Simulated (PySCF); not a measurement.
# How long does CAM-B3LYP take for OsOF5?

OsOF5 has 7 atoms, and is taken here with a charge of +1 and with spin multiplicity 1. A run at the CAM-B3LYP level (116 basis functions) needed 12 s in PySCF, on 2 threads of an Arm Neoverse V2, building on an earlier run. Every run below took under a minute.

Neighbour distances: Os–F 1.80 to 1.83 Å, Os–O 1.66 Å. Single points with forces, run with PySCF 2.14.0. Settings: Os def2-SVP with ECP60, O def2-SVP, F def2-SVP (116 functions); density fitting; started from an earlier run. Hardware for each run: 2 threads of an Arm Neoverse V2.
- M06-L: 12 s; energy −664.23723 hartree, HOMO–LUMO gap 2.42 eV
- r²SCAN: 13 s; energy −664.08329 hartree, HOMO–LUMO gap 2.45 eV
- CAM-B3LYP: 12 s; energy −664.00185 hartree, HOMO–LUMO gap 6.96 eV
- TPSSh: 12 s; energy −664.22169 hartree, HOMO–LUMO gap 3.22 eV

No ratio to M06-L is drawn for CAM-B3LYP or TPSSh, because of a start from an earlier run.

The CAM-B3LYP run was launched with `OMP_NUM_THREADS=2 python run.py`.

Each time is the wall time of a single run on a host shared with other jobs, which makes it rough. The results hold for the settings shown, and need not be converged.
